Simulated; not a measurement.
Timings for CH3ClFY: PBE, CCSD(T) and more

CH3ClFY (SMILES [CH3][Y]([F])[Cl]) has 7 atoms, and is taken here as neutral and with spin multiplicity 1. A run at the CCSD(T)/def2-QZVPP level (355 basis functions) finished in 12 s, on one NVIDIA H100 GPU and 2 threads of an AMD EPYC 7R13 (Zen 3). Every run below took under a minute.

Neighbour distances: Y–Cl 2.47 Å, Y–F 1.98 Å, Y–C 2.33 Å, C–H 1.10 Å. Single points, run with an electronic-structure code. Settings: core potential.

Method      Basis                       Energy (hartree)  Correlation energy (hartree)  HOMO–LUMO gap (eV)  Dipole (D)  Wall time  Hardware                                            Notes
BLYP-D4     def2-TZVPP (202 functions)  −638.46844        –                             2.63                –           3.7 s      2 threads, AMD EPYC 7R13 (Zen 3)
revPBE-D4   def2-TZVPP (202 functions)  −638.43459        –                             2.86                –           3.9 s      2 threads, AMD EPYC 7R13 (Zen 3)
B97M-V      def2-TZVPP (202 functions)  −638.38347        –                             3.28                –           14 s       2 threads, AMD EPYC 7R13 (Zen 3)
r²SCAN-D4   def2-TZVPP (202 functions)  −638.44582        –                             3.51                2.51        6.5 s      2 threads, AMD EPYC 7R13 (Zen 3)                    also forces
HSE06-D4    def2-TZVPP (202 functions)  −638.20241        –                             4.08                –           6.0 s      2 threads, AMD EPYC 7R13 (Zen 3)
PBE0-D4     def2-TZVPP (202 functions)  −638.21835        –                             4.84                –           5.5 s      2 threads, AMD EPYC 7R13 (Zen 3)
r²SCANh-D4  def2-TZVPP (202 functions)  −638.42569        –                             4.23                –           8.5 s      2 threads, AMD EPYC 7R13 (Zen 3)
B2PLYP      def2-TZVPP (202 functions)  −638.22469        –                             –                   –           8.0 s      2 threads, AMD EPYC 7R13 (Zen 3)                    7 frozen orbitals
RPA@PBE     def2-TZVPP (202 functions)  −638.01829        −1.37868                      –                   –           5.5 s      2 threads, AMD EPYC 7R13 (Zen 3)                    7 frozen orbitals
CCSD(T)     def2-TZVPP (202 functions)  −637.63514        −0.94083                      –                   –           4.2 s      1 × NVIDIA H100 + 2 threads, AMD EPYC 7R13 (Zen 3)  7 frozen orbitals
CCSD(T)     def2-QZVPP (355 functions)  −637.77036        −1.05272                      –                   –           12 s       1 × NVIDIA H100 + 2 threads, AMD EPYC 7R13 (Zen 3)  7 frozen orbitals

No ratio to BLYP-D4/def2-TZVPP is drawn for the higher levels, because of different hardware or settings or possibly different loads on the hosts. A busy host probably lengthened the runs of revPBE-D4/def2-TZVPP, HSE06-D4/def2-TZVPP and PBE0-D4/def2-TZVPP.

Neighbour distances: Y–Cl 2.47 Å, Y–F 1.98 Å, Y–C 2.33 Å, C–H 1.10 Å. Single points, run with an electronic-structure code. Settings: def2-SVP (92 functions); core potential. Hardware for each run: 1 thread of an Arm Neoverse V1.

Method  Energy (hartree)  Correlation energy (hartree)  HOMO–LUMO gap (eV)  Wall time  Notes
PBE     −637.84908        –                             2.73                9.0 s
HF      −636.36098        –                             10.04               3.3 s
MP2     −637.00127        −0.64029                      –                   3.9 s      7 frozen orbitals

With matching settings and hardware, MP2 took about 0.43 times as long as PBE. A ratio under one can come from fewer iterations or a quieter host.

The CCSD(T)/def2-QZVPP run was launched with:
    dft run in.yaml --threads 2 --pin off --events-out ev --progress --plain --max-ram 22528MiB --backend cuda --devices 0, --max-vram 18GiB

Each time is the wall time of a single run on a shared host, where other jobs can slow it. Other jobs may have used the GPU too. The program was a development build of December 2026, and later builds may differ in speed. Unless noted, its times include a search for a lower state from other starts. The results hold for the settings shown, and need not be converged.
